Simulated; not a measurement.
Mg3CdTe4: results and run times by method

The system is a crystal of composition Mg3CdTe4. A run at the r²SCAN level (8 atoms, 6×6×2 k mesh) finished in 34 s, on 4 threads of an Arm Neoverse V2, building on an earlier run.

Cell: 8 atoms, space group P-4m2, edges of 4.632, 4.632 and 13.019 Å, angles of 90°, 34.91 Å³ per atom. Single points, computed with an electronic-structure code. Settings: no spin polarisation. Hardware for each run: 4 threads of an Arm Neoverse V2.

Method  Basis        k mesh  Gap (eV)  Pressure (GPa)  Largest force (eV/Å)  Wall time  Notes
PBE     PAW, 420 eV  4×4×2   1.78      0.0             0.011                 4.4 s      also forces and stress
r²SCAN  PAW, 500 eV  6×6×2   2.36      –               –                     34 s       started from an earlier run; also analysis of states

No ratio is drawn from the two times, since the runs differ in settings.

The r²SCAN run was launched with:
    dft run input.yaml --threads 4 --pin off --max-ram 8192MiB --backend cpu --events-out ev --progress --plain --runs-dir out

Times are wall-clock times, each measured once on a shared host, where other jobs can slow it. The times of the program are those of a development build of December 2026. Gaps are read on the k mesh, which can miss the band edges. The results hold for the settings shown, and need not be converged.
